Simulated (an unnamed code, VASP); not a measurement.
# How long does r²SCAN take for HfSi2N4?

The system is a crystal of composition HfSi2N4. A relaxation of cell and atoms at the r²SCAN+rVV10 level (7 atoms, 8×8×8 k mesh) finished in 2.5 min in the unnamed code, on 4 threads of an Arm Neoverse N1.

Starting cell: 7 atoms, space group I-4, edges of 4.899 Å, angles of 121.5°, 121.5° and 87.4°, 11.60 Å³ per atom. Relaxation of cell and atoms, computed with the unnamed code. Settings: plane waves to 500 eV with PAW; an 8×8×8 k mesh; no spin polarisation. r²SCAN+rVV10 took 2.5 min on 4 threads of an Arm Neoverse N1. Result: relaxed volume 11.62 Å³/atom, gap 3.46 eV.

The cell is the same as at the start above. Single point with forces and stress, computed with VASP 6.6.1. Settings: plane waves to 600 eV with PAW (Hf_pv, N, Si); a 6×6×6 k mesh; no spin polarisation; PBEsol. Result: gap 3.01 eV, pressure −0.5 GPa, largest force 0.079 eV/Å.

The r²SCAN+rVV10 run was launched with `dft run input.yaml --threads 4 --pin off --max-ram 4608MiB --backend cpu --events-out ev --progress --plain --runs-dir out`.

Times are wall-clock times, each measured once on a shared host, where other jobs can slow it. The unnamed code was a development build of December 2026, and later builds may differ in speed. Gaps are read on the k mesh, which can miss the band edges. The results hold for the settings shown, and need not be converged.
